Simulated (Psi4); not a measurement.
# Timings for CuH2OF: HF, B2PLYP and more

CuH2OF has 5 atoms, and is taken here with a charge of +1 and with spin multiplicity 2. A run at the B2PLYP/def2-SVPD level (96 basis functions) needed 27 s in Psi4, on 1 thread of an Intel Xeon 6975P-C (Granite Rapids). Every run below took under five minutes.

Neighbour distances: Cu–F 1.75 Å, Cu–O 1.93 Å, O–H 0.96 Å. Single points, run with Psi4 1.11. Settings: unrestricted. Hardware for each run: 1 thread of an Intel Xeon 6975P-C (Granite Rapids).
- HF (3-21G, 49 functions; also forces): 2.0 s; energy −1805.13387 hartree
- B3LYP (6-31G*, 73 functions; Cartesian functions): 17 s; energy −1816.24524 hartree
- HSE06 (def2-SVPD, 96 functions; also forces): 61 s; energy −1815.73207 hartree
- B2PLYP (def2-SVPD, 96 functions; 7 frozen orbitals; density fitting for correlation): 27 s; energy −1815.68100 hartree

No ratio to HF/3-21G is drawn for B3LYP/6-31G*, HSE06/def2-SVPD or B2PLYP/def2-SVPD, since the runs differ in settings.

The B2PLYP/def2-SVPD run was launched with `python job.py`.

Each time is the wall time of a single run on a host shared with other jobs, which makes it rough. Results belong to these settings; their convergence is not shown here.
